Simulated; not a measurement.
# Ge2: results and run times by method

Ge2 has 2 atoms, and is taken here with a charge of −1 and with spin multiplicity 4, which need not be its ground state. A run at the CCSDT(Q)/aug-cc-pVTZ level (118 basis functions) took 31 s, on one NVIDIA H100 GPU and 2 threads of an AMD EPYC 7R13 (Zen 3). Every run below took under a minute.

Neighbour distances: Ge–Ge 2.53 Å. Single points, run with an electronic-structure code.

| Method | Basis | Energy (hartree) | Correlation energy (hartree) | Wall time | Hardware | Notes |
| --- | --- | --- | --- | --- | --- | --- |
| LDA | aug-cc-pVTZ (118 functions) | −4147.73043 | – | 14 s | 1 × NVIDIA H100 + 2 threads, AMD EPYC 7R13 (Zen 3) | unrestricted |
| PBE | aug-cc-pVTZ (118 functions) | −4153.42275 | – | 4.7 s | 1 × NVIDIA H100 + 2 threads, AMD EPYC 7R13 (Zen 3) | unrestricted |
| r²SCAN | aug-cc-pVTZ (118 functions) | −4154.02623 | – | 5.5 s | 1 × NVIDIA H100 + 2 threads, AMD EPYC 7R13 (Zen 3) | unrestricted |
| HF | aug-cc-pVTZ (118 functions) | −4150.78893 | – | 31 s | 1 thread, AMD EPYC 7R13 (Zen 3) | unrestricted |
| B3LYP | aug-cc-pVTZ (118 functions) | −4154.14123 | – | 4.5 s | 1 × NVIDIA H100 + 2 threads, AMD EPYC 7R13 (Zen 3) | unrestricted |
| PBE0 | aug-cc-pVTZ (118 functions) | −4153.52412 | – | 3.3 s | 1 × NVIDIA H100 + 2 threads, AMD EPYC 7R13 (Zen 3) | unrestricted |
| ωB97M-V | aug-cc-pVTZ (118 functions) | −4153.81485 | – | 7.0 s | 1 × NVIDIA H100 + 2 threads, AMD EPYC 7R13 (Zen 3) | unrestricted |
| B2PLYP | aug-cc-pVTZ (118 functions) | −4153.22084 | – | 4.0 s | 1 × NVIDIA H100 + 2 threads, AMD EPYC 7R13 (Zen 3) | 28 frozen orbitals; unrestricted |
| MP2 | aug-cc-pVDZ (72 functions) | −4185.01190 | −0.13430 | 40 s | 1 thread, Intel Xeon Platinum 8259CL (Cascade Lake) | 28 frozen orbitals; restricted open-shell; scalar-relativistic; also forces |
| RPA@PBE | aug-cc-pVTZ (118 functions) | −4151.07179 | −0.32337 | 26 s | 1 × NVIDIA H100 + 2 threads, AMD EPYC 7R13 (Zen 3) | 28 frozen orbitals; unrestricted |
| MRCISD+Q(5,6) | 6-31G (58 functions) | −4150.12407 | – | 23 s | 1 thread, Intel Xeon Platinum 8259CL (Cascade Lake) | frozen core; restricted open-shell |
| CCSD(T) | aug-cc-pVTZ (118 functions) | −4150.98076 | −0.19183 | 15 s | 1 × NVIDIA H100 + 2 threads, AMD EPYC 7R13 (Zen 3) | 28 frozen orbitals; unrestricted |
| CCSDT(Q) | aug-cc-pVTZ (118 functions) | −4150.98315 | −0.19422 | 31 s | 1 × NVIDIA H100 + 2 threads, AMD EPYC 7R13 (Zen 3) | 28 frozen orbitals; unrestricted |

No ratio to PBE/aug-cc-pVTZ is drawn for the higher levels, because of different hardware or settings or searches for a lower state. The highest filled level lies above zero in at least one run, where the extra charge is then held only by the finite basis. CCSDT(Q)/aug-cc-pVTZ lies 2.39 millihartree below CCSD(T)/aug-cc-pVTZ.

The CCSDT(Q)/aug-cc-pVTZ run was launched with `dft run in.yaml --threads 2 --pin off --events-out ev --progress --plain --max-ram 23808MiB --backend cuda --devices 0, --max-vram 18GiB`.

Each time is the wall time of a single run on a host shared with other jobs, which makes it rough. Other jobs may have used the GPU too. The program was a development build of December 2026, and later builds may differ in speed. Unless noted, its times include a search for a lower state from other starts. Results belong to these settings; their convergence is not shown here.
